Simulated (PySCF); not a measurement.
# What BP86 and ωB97X cost for TbPH3

TbPH3 has 5 atoms, and is taken here with a charge of +3 and with spin multiplicity 1. A run at the ωB97X level (66 basis functions) needed 4.3 s in PySCF, on 2 threads of an Arm Neoverse V1, building on an earlier run. Every run below took under ten seconds.

Neighbour distances: Tb–P 2.91 Å, P–H 1.43 Å. Single points with forces, computed with PySCF 2.14.0. Settings: Tb lcecp-1-SVP with ECP54, P def2-SVP, H def2-SVP (66 functions); density fitting; 8 f electrons in the core, outside the multiplicity; started from an earlier run. Each one ran with 2 threads of an Arm Neoverse V1.

| Method | Energy (hartree) | HOMO–LUMO gap (eV) | Wall time |
| --- | --- | --- | --- |
| BP86 | −378.27907 | 2.79 | 4.4 s |
| ωB97X | −378.20103 | 9.19 | 4.3 s |

No ratio is drawn from the two times, because of a start from an earlier run.

The ωB97X run was launched with `OMP_NUM_THREADS=2 python run.py`.

Each time is the wall time of a single run on a host shared with other jobs, which makes it rough. The results hold for the settings shown, and need not be converged.
